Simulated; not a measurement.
# Timings for CuAl32As32: PBEsol and HSE06

The system is a supercell of composition CuAl32As32 with a charge of +1 per cell. A run at the HSE06 level (65 atoms, 1×1×1 shifted k mesh) needed 23 s, on one NVIDIA GB200 GPU and 8 threads of an Arm Neoverse V2.

Cell: 65 atoms, edges of 11.348 Å, angles of 90°, 22.48 Å³ per atom. Single point with forces, populations and analysis of states, computed with an electronic-structure code. Settings: plane waves to 420 eV with PAW; a 1×1×1 shifted k mesh; no spin polarisation; symmetry off. HSE06 took 23 s on one NVIDIA GB200 GPU and 8 threads of an Arm Neoverse V2. Result: gap 2.30 eV, largest force 0.120 eV/Å.

Starting cell: 65 atoms, edges of 11.348 Å, angles of 90°, 22.48 Å³ per atom. Its atoms' positions may differ from those above. Relaxation of the atoms, run with an electronic-structure code. Further output: populations. Settings: plane waves to 420 eV with PAW; a 1×1×1 shifted k mesh; no spin polarisation; symmetry off. PBEsol took 3.8 s on one NVIDIA GB200 GPU and 8 threads of an Arm Neoverse V2. Result: gap 1.46 eV.

The HSE06 run was launched with `dft run in.yaml --threads 8 --pin off --max-ram 118750MiB --runs-dir r --events-out ev --progress --plain --backend cuda --devices 0, --max-vram 170GiB`.

Times are wall-clock times, each measured once on a shared host, where other jobs can slow it. Other jobs may have used the GPU too. The program was a development build of December 2026, and later builds may differ in speed. Gaps lie between the cell's highest filled and lowest empty level on the k mesh. Results belong to these settings; their convergence is not shown here.
